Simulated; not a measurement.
# CH6GeOS at 2 levels of theory: results, times and hardware

CH6GeOS (SMILES [OH][GeH2][CH2]S) has 10 atoms, and is taken here as neutral and with spin multiplicity 1. A run at the r²SCAN-D4/def2-SVP level (108 basis functions) took 2.4 s, on 2 threads of an Arm Neoverse V1. Every run below took under ten seconds.

Neighbour distances include: Ge–O 1.73 Å, Ge–C 1.99 Å, C–S 1.83 Å, Ge–H 1.50 to 1.51 Å. Single points, computed with an electronic-structure code. Each one ran with 2 threads of an Arm Neoverse V1.

| Method | Basis | Energy (hartree) | Wall time | Notes |
| --- | --- | --- | --- | --- |
| r²SCAN-D4 | def2-SVP (108 functions) | −2591.57298 | 2.4 s | no search from other starts |
| HF | STO-3G (43 functions) | −2559.68081 | 0.24 s |  |

No cost ratio is given, since the runs differ in settings.

The r²SCAN-D4/def2-SVP run was launched with `dft run input.yaml --threads 2 --pin off --max-ram 4350MiB --events-out events.jsonl --progress --plain --runs-dir runs`.

Each time is the wall time of a single run on a shared host, where other jobs can slow it. The times of the program are those of a development build of December 2026. Unless noted, its times include a search for a lower state from other starts. The results hold for the settings shown, and need not be converged.
